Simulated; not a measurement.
# What r²SCAN and HSE06 cost for Ba8Ti7BO24

The system is a supercell of composition Ba8Ti7BO24 with a charge of −1 per cell. A run at the HSE06 level (40 atoms, 1×1×1 shifted k mesh) finished in 1.8 min, on 7 threads of an Arm Neoverse V2.

Cell: 40 atoms, edges of 7.940 Å, angles of 90°, 12.52 Å³ per atom. Single points with forces, populations and analysis of states, computed with an electronic-structure code. Settings: a 1×1×1 shifted k mesh; no spin polarisation; symmetry off. Each one ran with 7 threads of an Arm Neoverse V2.
- r²SCAN (plane waves to 500 eV with PAW): 15 s; gap 3.20 eV, largest force 0.267 eV/Å
- HSE06 (plane waves to 420 eV with PAW): 1.8 min; gap 4.39 eV, largest force 0.604 eV/Å

No cost ratio is given, since the runs differ in settings.

The HSE06 run was launched with `dft run in.yaml --threads 7 --pin off --max-ram 13300MiB --runs-dir r --events-out ev --progress --plain`.

Times are wall-clock times, each measured once on a host shared with other jobs, which makes it rough. The times of the program are those of a development build of December 2026. Gaps lie between the cell's highest filled and lowest empty level on the k mesh. The 1×1×1 mesh is coarse, and a denser one would cost more. Results belong to these settings; their convergence is not shown here.
